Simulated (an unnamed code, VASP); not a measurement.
# The cost of calculations on Cd4TeSe3

The system is a crystal of composition Cd4TeSe3. A relaxation of cell and atoms at the r²SCAN+rVV10 level (8 atoms, 6×6×6 k mesh) needed 2.2 min in the unnamed code, on 4 threads of an Intel Xeon Platinum 8259CL (Cascade Lake).

Starting cell: 8 atoms, space group I4/mmm, edges of 7.017 Å, angles of 131.8°, 131.8° and 70.5°, 23.50 Å³ per atom. Relaxation of cell and atoms, computed with the unnamed code. Further output: fields on a grid. Settings: plane waves to 500 eV with PAW; a 6×6×6 k mesh; no spin polarisation. r²SCAN+rVV10 took 2.2 min on 4 threads of an Intel Xeon Platinum 8259CL (Cascade Lake). Result: relaxed volume 23.89 Å³/atom, no gap.

The cell is the same as at the start above. Single point with forces, stress and fields on a grid, run with VASP 6.6.1. Settings: plane waves to 500 eV with PAW (Cd, Se, Te); a 6×6×6 k mesh; no spin polarisation; PBEsol. Result: no gap, pressure 0.4 GPa, largest force 0.008 eV/Å.

The r²SCAN+rVV10 run was launched with `dft run input.yaml --threads 4 --pin off --max-ram 4608MiB --backend cpu --events-out ev --progress --plain --runs-dir out`.

Each time is the wall time of a single run on a host shared with other jobs, which makes it rough. The times of the unnamed code are those of a development build of December 2026. Results belong to these settings; their convergence is not shown here.
